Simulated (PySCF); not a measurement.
# How long does B3LYP take for SiHF4?

SiHF4 (SMILES F[Si](F)(F)[FH+]) has 6 atoms, and is taken here with a charge of +1 and with spin multiplicity 1. A run at the B3LYP/def2-TZVP level (167 basis functions) needed 5.6 s in PySCF, on 1 thread of an Intel Xeon Platinum 8259CL (Cascade Lake).

Neighbour distances: Si–F 1.55 to 1.83 Å, F–H 0.95 Å. NMR calculation, run with PySCF 2.14.0 (with in-house routines). Settings: pcSseg-1 (97 functions); density fitting. PBE0 took 6.4 s on 1 thread of an Intel Xeon Platinum 8259CL (Cascade Lake). Result: mean H shielding 21.97 ppm, HOMO–LUMO gap 11.49 eV.

The geometry is the same as above. Single point, computed with PySCF 2.14.0 (with in-house routines). Settings: def2-TZVP (167 functions); density fitting. B3LYP took 5.6 s on 1 thread of an Intel Xeon Platinum 8259CL (Cascade Lake). Result: energy −689.54890 hartree, HOMO–LUMO gap 10.77 eV.

Each time is the wall time of a single run on a host shared with other jobs, which makes it rough. Results belong to these settings; their convergence is not shown here.
